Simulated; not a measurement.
# What PBE and CCSD(T) cost for H3O2F

H3O2F (SMILES F.OO) has 6 atoms, and is taken here as neutral and with spin multiplicity 1. A run at the CCSD(T)/def2-TZVPPD level (171 basis functions) needed 37 s, on 2 threads of an Arm Neoverse V1. Every run below took under a minute.

Neighbour distances: O–O 1.42 Å, F–H 0.94 Å, O–H 0.97 Å. No bond of normal length joins HF and H2O2, which come within 1.72 Å. Single points, run with an electronic-structure code. Each run used 2 threads of an Arm Neoverse V1.

| Method | Basis | Energy (hartree) | Correlation energy (hartree) | HOMO–LUMO gap (eV) | Wall time | Notes |
| --- | --- | --- | --- | --- | --- | --- |
| BLYP-D4 | def2-TZVPPD (171 functions) | −252.10374 | – | – | 1.6 s |  |
| PBE-D4 | def2-TZVPPD (171 functions) | −251.87943 | – | – | 1.4 s |  |
| B97M-V | def2-TZVPPD (171 functions) | −252.03449 | – | – | 4.4 s |  |
| r²SCAN-D4 | def2-TZVPPD (171 functions) | −252.00623 | – | – | 2.3 s |  |
| HF | STO-3G (18 functions) | −247.34125 | – | – | 0.10 s |  |
| HSE06-D4 | def2-TZVPPD (171 functions) | −251.85848 | – | – | 1.7 s |  |
| PBE0-D4 | def2-TZVPPD (171 functions) | −251.86916 | – | 8.72 | 1.5 s |  |
| ωB97M-V | def2-TZVPPD (171 functions) | −252.04868 | – | – | 5.5 s |  |
| B2PLYP | def2-TZVPPD (171 functions) | −251.97541 | – | – | 3.3 s | 3 frozen orbitals |
| MP2 | def2-QZVPPD (297 functions) | −251.76586 | −0.83471 | – | 8.5 s | 3 frozen orbitals |
| CCSD(T) | def2-TZVPPD (171 functions) | −251.72908 | −0.80803 | – | 37 s | 3 frozen orbitals |

At the same numerical settings on the same kind of machine, ωB97M-V/def2-TZVPPD took about 4.1 times as long as PBE-D4/def2-TZVPPD, B2PLYP/def2-TZVPPD about 2.4 times and CCSD(T)/def2-TZVPPD about 27 times. No ratio to PBE-D4/def2-TZVPPD is drawn for MP2/def2-QZVPPD, since the runs differ in settings.

The CCSD(T)/def2-TZVPPD run was launched with `dft run in.yaml --threads 2 --pin off --events-out ev --progress --plain --max-ram 5222MiB`.

Each time is the wall time of a single run on a shared host, where other jobs can slow it. The program was a development build of December 2026, and later builds may differ in speed. Unless noted, its times include a search for a lower state from other starts. The results hold for the settings shown, and need not be converged.
